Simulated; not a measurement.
# CH2ClFOSi: results and run times by method

CH2ClFOSi (SMILES F[Si]1(Cl)CO1) has 7 atoms, and is taken here as neutral and with spin multiplicity 1. A run at the CCSD(T)/def2-TZVPP level (205 basis functions) needed 62 s, on 2 threads of an Intel Xeon Platinum 8488C (Sapphire Rapids).

Neighbour distances include: Si–Cl 2.01 Å, Si–F 1.58 Å, Si–O 1.62 Å, Si–C 1.78 Å. Single points, run with an electronic-structure code. Each one ran with 2 threads of an Intel Xeon Platinum 8488C (Sapphire Rapids).

| Method | Basis | Energy (hartree) | Correlation energy (hartree) | HOMO–LUMO gap (eV) | Dipole (D) | Wall time | Notes |
| --- | --- | --- | --- | --- | --- | --- | --- |
| BLYP-D4 | def2-TZVPP (205 functions) | −964.26581 | – | 5.59 | – | 1.7 s |  |
| revPBE-D4 | def2-TZVPP (205 functions) | −964.09084 | – | 5.68 | – | 1.8 s |  |
| B97M-V | def2-TZVPP (205 functions) | −964.04380 | – | 6.37 | – | 6.0 s |  |
| r²SCAN-D4 | def2-TZVPP (205 functions) | −964.14071 | – | 6.31 | 1.60 | 3.5 s | also forces |
| HSE06-D4 | def2-TZVPP (205 functions) | −963.77810 | – | 7.24 | – | 2.8 s |  |
| PBE0-D4 | def2-TZVPP (205 functions) | −963.80180 | – | 8.03 | – | 2.6 s |  |
| r²SCANh-D4 | def2-TZVPP (205 functions) | −964.12486 | – | 7.17 | – | 3.9 s |  |
| PBE-QIDH | def2-TZVPP (205 functions) | −963.60271 | – | – | – | 4.4 s | 13 frozen orbitals |
| MP2 | def2-QZVPP (371 functions) | −963.04913 | −1.02944 | – | – | 15 s | 13 frozen orbitals |
| RPA@PBE | def2-TZVPP (205 functions) | −963.40185 | −1.47856 | – | – | 3.9 s | 13 frozen orbitals |
| CCSD(T) | def2-TZVPP (205 functions) | −962.99781 | −1.01053 | – | – | 62 s | 13 frozen orbitals |

On like hardware and at like settings, PBE-QIDH/def2-TZVPP took about 2.6 times as long as BLYP-D4/def2-TZVPP, RPA@PBE/def2-TZVPP about 2.3 times and CCSD(T)/def2-TZVPP about 36 times. No ratio to BLYP-D4/def2-TZVPP is drawn for r²SCAN-D4/def2-TZVPP or MP2/def2-QZVPP, since the runs differ in settings.

The CCSD(T)/def2-TZVPP run was launched with `dft run in.yaml --threads 2 --pin off --events-out ev --progress --plain --max-ram 4352MiB`.

Times are wall-clock times, each measured once on a host shared with other jobs, which makes it rough. The times of the program are those of a development build of December 2026. Unless noted, its times include a search for a lower state from other starts. Results belong to these settings; their convergence is not shown here.
